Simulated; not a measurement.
# C4H7N: results and run times by method

C4H7N (SMILES CC=C=CN) has 12 atoms, and is taken here as neutral and with spin multiplicity 1. A run at the CCSD(T)/cc-pVDZ level (105 basis functions) needed 53 s, on 1 thread of an Arm Neoverse V2.

Neighbour distances: C–N 1.40 Å, C–C 1.30 to 1.50 Å, N–H 1.01 Å, C–H 1.09 Å. Single points, run with an electronic-structure code. Each run used 1 thread of an Arm Neoverse V2.

| Method | Basis | Energy (hartree) | Correlation energy (hartree) | HOMO–LUMO gap (eV) | Wall time | Notes |
| --- | --- | --- | --- | --- | --- | --- |
| PBE | cc-pVDZ (105 functions) | −211.05359 | – | 4.17 | 7.2 s |  |
| SVWN5 | cc-pVDZ (105 functions) | −209.40995 | – | 4.10 | 5.1 s |  |
| HF | cc-pVDZ (105 functions) | −209.94447 | – | 12.83 | 3.9 s |  |
| B3LYP | 6-31G* (89 functions) | −211.32322 | – | 6.03 | 7.5 s |  |
| MP2 | cc-pVDZ (105 functions) | −210.64678 | −0.70231 | – | 5.1 s | 5 frozen orbitals |
| CCSD(T) | cc-pVDZ (105 functions) | −210.72465 | −0.78018 | – | 53 s | 5 frozen orbitals |

At the same numerical settings on the same kind of machine, MP2/cc-pVDZ took about 0.71 times as long as PBE/cc-pVDZ. A ratio under one can come from fewer iterations or a quieter host. No ratio to PBE/cc-pVDZ is drawn for B3LYP/6-31G* or CCSD(T)/cc-pVDZ, since the runs differ in settings. MP2/cc-pVDZ gives 90 % of the correlation energy of CCSD(T)/cc-pVDZ.

The CCSD(T)/cc-pVDZ run was launched with `dft run in.yaml --threads 1 --pin off --max-ram 2610MiB --events-out events.jsonl --progress --plain --runs-dir runs`.

Each time is the wall time of a single run on a shared host, where other jobs can slow it. The program was a development build of December 2026, and later builds may differ in speed. Unless noted, its times include a search for a lower state from other starts. Results belong to these settings; their convergence is not shown here.
